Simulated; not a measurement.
# Te2Se: results and run times by method

Te2Se has 3 atoms, and is taken here as neutral and with spin multiplicity 3, which need not be its ground state. A run at the RPA@PBE/def2-TZVP level (148 basis functions) finished in 4.9 s, on 4 threads of an Arm Neoverse V2, building on an earlier run. Every run below took under five minutes.

Neighbour distances: Te–Se 2.48 Å. Single points, computed with an electronic-structure code. Settings: def2-TZVP (148 functions); unrestricted; no search from other starts; core potential; started from an earlier run. Hardware for each run: 4 threads of an Arm Neoverse V2.

| Method | Energy (hartree) | Correlation energy (hartree) | Wall time | Notes |
| --- | --- | --- | --- | --- |
| PBE-D4 | −2937.27752 | – | 2.4 s |  |
| B97M-V | −2937.16848 | – | 9.5 s |  |
| r²SCAN-D4 | −2937.83594 | – | 4.6 s |  |
| HSE06-D4 | −2937.37601 | – | 4.7 s |  |
| PBE0-D4 | −2937.37492 | – | 6.0 s |  |
| ωB97M-V | −2937.43214 | – | 1.9 min |  |
| MP2 | −2935.02541 | −1.14027 | 10 s | 17 frozen orbitals |
| RPA@PBE | −2935.35213 | −1.53456 | 4.9 s | 17 frozen orbitals |

No ratio to PBE-D4 is drawn for the higher levels, because of a start from an earlier run.

The RPA@PBE run was launched with `dft run in.yaml --threads 4 --pin off --events-out ev --progress --plain --max-ram 3916MiB`.

Times are wall-clock times, each measured once on a host shared with other jobs, which makes it rough. The program was a development build of December 2026, and later builds may differ in speed. The results hold for the settings shown, and need not be converged.
